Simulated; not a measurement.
What HF and r²SCAN cost for C5H7FSi

C5H7FSi (SMILES FC1C=CC([SiH3])=C1) has 14 atoms, and is taken here as neutral and with spin multiplicity 1. A run at the r²SCAN-D4/def2-SVP level (137 basis functions) needed 6.9 s, on 2 threads of an AMD EPYC (Zen 3).

Neighbour distances include: Si–C 1.88 Å, C–F 1.38 Å, C–C 1.33 to 1.50 Å, Si–H 1.46 to 1.47 Å. Single points, computed with an electronic-structure code. Each one ran with 2 threads of an AMD EPYC (Zen 3).

Method     Basis                     Energy (hartree)  HOMO–LUMO gap (eV)  Wall time  Notes
r²SCAN-D4  def2-SVP (137 functions)  −583.52089        3.61                6.9 s      no search from other starts
HF         STO-3G (46 functions)     −574.68553        –                   1.2 s

No cost ratio is given, since the runs differ in settings.

The r²SCAN-D4/def2-SVP run was launched with:
    dft run input.yaml --threads 2 --pin off --max-ram 5220MiB --events-out events.jsonl --progress --plain --runs-dir runs

Times are wall-clock times, each measured once on a host shared with other jobs, which makes it rough. The program was a development build of December 2026, and later builds may differ in speed. Unless noted, its times include a search for a lower state from other starts. The results hold for the settings shown, and need not be converged.
